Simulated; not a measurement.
The cost of calculations on CH3AlF2

CH3AlF2 (SMILES F[CH2][AlH][F]) has 7 atoms, and is taken here as neutral and with spin multiplicity 1. A run at the CCSD(T)/def2-TZVPP level (177 basis functions) needed 54 s, on 2 threads of an Arm Neoverse V1. Every run below took under a minute.

Neighbour distances include: Al–F 1.65 Å, Al–C 1.97 Å, C–F 1.39 Å, Al–H 1.58 Å. Single points, run with an electronic-structure code. Each one ran with 2 threads of an Arm Neoverse V1.

Method     Basis                       Energy (hartree)  Correlation energy (hartree)  HOMO–LUMO gap (eV)  Dipole (D)  Wall time  Notes
BLYP-D4    def2-TZVPP (177 functions)  −482.17218        –                             4.75                –           1.9 s
revPBE-D4  def2-TZVPP (177 functions)  −482.06680        –                             4.81                –           1.9 s
B97M-V     def2-TZVPP (177 functions)  −482.06309        –                             5.30                –           8.5 s
r²SCAN-D4  def2-TZVPP (177 functions)  −482.05795        –                             5.42                2.47        4.8 s      also forces
HSE06-D4   def2-TZVPP (177 functions)  −481.82173        –                             6.21                –           2.8 s
PBE0-D4    def2-TZVPP (177 functions)  −481.83846        –                             6.98                –           2.5 s
ωB97X-V    def2-TZVPP (177 functions)  −482.07285        –                             11.29               –           8.5 s
B2PLYP     def2-TZVPP (177 functions)  −481.93635        –                             –                   –           5.5 s      8 frozen orbitals
MP2        def2-QZVPP (331 functions)  −481.41207        −0.81470                      –                   –           16 s       8 frozen orbitals
RPA@PBE    def2-TZVPP (177 functions)  −481.70876        −1.18008                      –                   –           4.2 s      8 frozen orbitals
CCSD(T)    def2-TZVPP (177 functions)  −481.37114        −0.79254                      –                   –           54 s       8 frozen orbitals

With matching settings and hardware, B2PLYP/def2-TZVPP took about 3.0 times as long as BLYP-D4/def2-TZVPP, RPA@PBE/def2-TZVPP about 2.2 times and CCSD(T)/def2-TZVPP about 29 times. No ratio to BLYP-D4/def2-TZVPP is drawn for r²SCAN-D4/def2-TZVPP or MP2/def2-QZVPP, since the runs differ in settings.

The CCSD(T)/def2-TZVPP run was launched with:
    dft run in.yaml --threads 2 --pin off --events-out ev --progress --plain --max-ram 4352MiB

Each time is the wall time of a single run on a host shared with other jobs, which makes it rough. The program was a development build of December 2026, and later builds may differ in speed. Unless noted, its times include a search for a lower state from other starts. Results belong to these settings; their convergence is not shown here.
